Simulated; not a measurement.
# What PBE and PBE0 cost for CaH2O2

CaH2O2 has 5 atoms, and is taken here as neutral and with spin multiplicity 3, which need not be its ground state. A run at the PBE0-D4/def2-TZVP level (110 basis functions) needed 2.5 s, on 4 threads of an Intel Xeon 6975P-C (Granite Rapids). Every run below took under ten seconds.

Neighbour distances: Ca–O 2.03 Å, O–H 0.95 Å. Single points, computed with an electronic-structure code. Settings: def2-TZVP (110 functions); unrestricted; no search from other starts. Hardware for each run: 4 threads of an Intel Xeon 6975P-C (Granite Rapids).
- PBE-D4 (started from an earlier run): 2.0 s; energy −828.88267 hartree
- r²SCAN-D4 (started from an earlier run): 4.5 s; energy −829.14432 hartree
- PBE0-D4: 2.5 s; energy −828.90283 hartree

No ratio to PBE-D4 is drawn for r²SCAN-D4 or PBE0-D4, because of different settings or a start from an earlier run.

The PBE0-D4 run was launched with `dft run in.yaml --threads 4 --pin off --events-out ev --progress --plain --max-ram 3916MiB`.

Each time is the wall time of a single run on a host shared with other jobs, which makes it rough. The program was a development build of December 2026, and later builds may differ in speed. Results belong to these settings; their convergence is not shown here.
